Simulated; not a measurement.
MgZn3 at 3 levels of theory: results, times and hardware

The system is a crystal of composition MgZn3. A run at the r²SCAN level (4 atoms, 9×9×2 k mesh) took 10 s, on 1 thread of an Arm Neoverse V2. Every run below took under ten minutes.

Cell: 4 atoms, space group P-6m2, edges of 2.977, 2.977 and 8.779 Å, angles of 90°, 90° and 120°, 16.85 Å³ per atom. Single points with forces and stress, computed with an electronic-structure code. Settings: no spin polarisation.

Method  Basis        k mesh   Gap (eV)  Pressure (GPa)  Largest force (eV/Å)  Wall time  Hardware                    Notes
LDA     PAW, 420 eV  18×18×6  none      −6.3            0.255                 3.1 min    1 thread, Arm Neoverse V2   also analysis of states
PBE     PAW, 420 eV  10×10×3  none      0.1             0.104                 2.9 s      2 threads, Arm Neoverse V1
r²SCAN  PAW, 500 eV  9×9×2    none      −3.5            0.232                 10 s       1 thread, Arm Neoverse V2

No ratio to PBE is drawn for r²SCAN, since the runs differ in hardware and settings.

The starting cell is the same as above. Relaxation of cell and atoms, computed with an electronic-structure code. Settings: plane waves to 500 eV with PAW; an 18×18×6 k mesh; no spin polarisation. r²SCAN took 5.0 min on 1 thread of an Arm Neoverse V2. Result: relaxed volume 16.04 Å³/atom, no gap.

The r²SCAN (single point) run was launched with:
    dft run input.yaml --threads 1 --pin off --max-ram 2560MiB --backend cpu --events-out ev --progress --plain --runs-dir out

Times are wall-clock times, each measured once on a shared host, where other jobs can slow it. The times of the program are those of a development build of December 2026. Results belong to these settings; their convergence is not shown here.
